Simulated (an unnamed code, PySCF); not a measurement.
# What r²SCAN cost for C3H10BNSi

C3H10BNSi (SMILES BC1CN[SiH2]C1) has 16 atoms, and is taken here as neutral and with spin multiplicity 1.

Neighbour distances include: Si–N 1.71 Å, Si–C 1.90 Å, C–N 1.45 Å, C–C 1.53 to 1.55 Å. Single points, computed with the unnamed code. Each one ran with 4 threads of an Arm Neoverse V1.

| Method | Basis | Energy (hartree) | Wall time | Notes |
| --- | --- | --- | --- | --- |
| r²SCAN-D4 | def2-SVP (138 functions) | −489.02848 | 1.6 s | no search from other starts |
| HF | STO-3G (44 functions) | −481.78278 | 0.16 s |  |

No cost ratio is given, since the runs differ in settings.

Neighbour distances include: Si–N 1.71 Å, Si–C 1.90 Å, C–N 1.45 Å, C–C 1.53 to 1.55 Å. NMR calculation with field gradients, run with PySCF 2.14.0 (with in-house routines). Settings: pcSseg-1 (159 functions); density fitting; PBE0. Result: mean C shielding 154.4 ppm, mean H shielding 28.30 ppm, HOMO–LUMO gap 5.42 eV.

The r²SCAN-D4/def2-SVP run was launched with `dft run input.yaml --threads 4 --pin off --max-ram 7830MiB --events-out events.jsonl --progress --plain --runs-dir runs`.

Times are wall-clock times, each measured once on a host shared with other jobs, which makes it rough. The times of the unnamed code are those of a development build of December 2026. Unless noted, its times include a search for a lower state from other starts. Results belong to these settings; their convergence is not shown here.
